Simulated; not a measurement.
AlSiH2F2 at 6 levels of theory: results, times and hardware

AlSiH2F2 has 6 atoms, and is taken here with a charge of −1 and with spin multiplicity 1. A run at the CCSD(T)/def2-TZVPPD level (210 basis functions) needed 88 s, on 2 threads of an Arm Neoverse V1.

Neighbour distances: Si–F 1.80 Å, Al–F 1.71 to 1.99 Å, Si–H 1.54 to 1.56 Å. Single points, run with an electronic-structure code. Settings: def2-TZVPPD (210 functions). Hardware for each run: 2 threads of an Arm Neoverse V1.

Method     Energy (hartree)  Correlation energy (hartree)  HOMO–LUMO gap (eV)  Wall time  Notes
PBE-D4     −732.59460        –                             –                   2.5 s
r²SCAN-D4  −732.92456        –                             –                   5.5 s
B3LYP-D4   −733.12300        –                             –                   3.9 s
PBE0-D4    −732.63630        –                             4.46                3.8 s
ωB97M-V    −732.98227        –                             –                   12 s
CCSD(T)    −731.88653        −0.77003                      –                   88 s       12 frozen orbitals

At the same numerical settings on the same kind of machine, r²SCAN-D4 took about 2.2 times as long as PBE-D4, ωB97M-V about 4.9 times and CCSD(T) about 36 times.

The CCSD(T) run was launched with:
    dft run in.yaml --threads 2 --pin off --events-out ev --progress --plain --max-ram 4352MiB

Each time is the wall time of a single run on a shared host, where other jobs can slow it. The times of the program are those of a development build of December 2026. Unless noted, its times include a search for a lower state from other starts. Results belong to these settings; their convergence is not shown here.
